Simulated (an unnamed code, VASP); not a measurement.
The cost of calculations on CdAl2O4

The system is a crystal of composition CdAl2O4. A run at the r²SCAN level (14 atoms, 5×5×5 k mesh) took 11 min in VASP, with 1 MPI rank on an AMD EPYC 7R13 (Zen 3).

Starting cell: 14 atoms, space group Fd-3m, edges of 6.048 Å, angles of 60°, 11.17 Å³ per atom. Relaxation of the atoms, run with the unnamed code. Further output: DOS, Bader charges, populations and fields on a grid. Settings: plane waves to 420 eV with PAW; a 5×5×5 k mesh; no spin polarisation; started from an earlier run; PBE. Result: gap 2.53 eV.

Another cell: 14 atoms, space group Fd-3m, edges of 6.309 Å, angles of 60°, 12.69 Å³ per atom. Single point with forces and stress, run with VASP 6.6.1. Settings: plane waves to 660 eV with PAW (Al, Cd, O); a 5×5×5 k mesh; no spin polarisation. r²SCAN took 11 min with 1 MPI rank on an AMD EPYC 7R13 (Zen 3). Result: gap 2.54 eV, pressure −25.2 GPa, largest force 3.094 eV/Å.

The forces show that the atoms are well away from equilibrium. The time of r²SCAN includes a first step with PBE, which took 2.9 min. A busy host probably lengthened the run of r²SCAN.

Each step of the r²SCAN run was launched with:
    mpirun -np 1 vasp_std > vasp.out

Each time is the wall time of a single run on a shared host, where other jobs can slow it. Gaps are read on the k mesh, which can miss the band edges. Results belong to these settings; their convergence is not shown here.
